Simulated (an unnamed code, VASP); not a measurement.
# Timings for Rb2PtS3: r²SCAN

The system is a crystal of composition Rb2PtS3. A relaxation of cell and atoms at the r²SCAN+rVV10 level (6 atoms, 6×6×2 k mesh) needed 27 min in VASP, with 1 MPI rank on an Intel Xeon (Emerald Rapids).

Starting cell: 6 atoms, space group P-4m2, edges of 3.538, 3.538 and 11.259 Å, angles of 90°, 23.49 Å³ per atom. Relaxation of cell and atoms, computed with VASP 6.6.1. Settings: plane waves to 550 eV with PAW (Pt, Rb_sv, S); a 6×6×2 k mesh; no spin polarisation. r²SCAN+rVV10 took 27 min with 1 MPI rank on an Intel Xeon (Emerald Rapids). Result: relaxed volume 23.96 Å³/atom, no gap.

The time of r²SCAN+rVV10 includes a first relaxation with PBE, which took 3.7 min.

Starting cell: 6 atoms, space group P-4m2, edges of 4.537, 4.537 and 9.952 Å, angles of 90°, 34.14 Å³ per atom. Relaxation of cell and atoms, computed with the unnamed code. Settings: plane waves to 420 eV with PAW; a 6×6×2 k mesh; no spin polarisation; PBEsol. Result: relaxed volume 23.49 Å³/atom, no gap.

Each step of the r²SCAN+rVV10 run was launched with `mpirun -np 1 vasp_std > vasp.out`.

Each time is the wall time of a single run on a host shared with other jobs, which makes it rough. The unnamed code was a development build of December 2026. Results belong to these settings; their convergence is not shown here.
